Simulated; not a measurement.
# How long does r²SCAN take for C3H7GeNO?

C3H7GeNO (SMILES CN1[CH2][GeH2][C]1=O) has 13 atoms, and is taken here as neutral and with spin multiplicity 1. A run at the r²SCAN-D4/def2-SVP level (137 basis functions) took 1.8 s, on 4 threads of an Arm Neoverse V2.

Neighbour distances include: Ge–C 2.01 to 2.04 Å, C–O 1.20 Å, C–N 1.34 to 1.45 Å, Ge–H 1.52 Å. Single points, run with an electronic-structure code. Each run used 4 threads of an Arm Neoverse V2.

| Method | Basis | Energy (hartree) | Wall time | Notes |
| --- | --- | --- | --- | --- |
| r²SCAN-D4 | def2-SVP (137 functions) | −2324.89700 | 1.8 s | no search from other starts |
| HF | STO-3G (50 functions) | −2295.60575 | 0.18 s |  |

No ratio is drawn from the two times, since the runs differ in settings.

The r²SCAN-D4/def2-SVP run was launched with `dft run input.yaml --threads 4 --pin off --max-ram 7830MiB --events-out events.jsonl --progress --plain --runs-dir runs`.

Times are wall-clock times, each measured once on a host shared with other jobs, which makes it rough. The program was a development build of December 2026, and later builds may differ in speed. Unless noted, its times include a search for a lower state from other starts. Results belong to these settings; their convergence is not shown here.
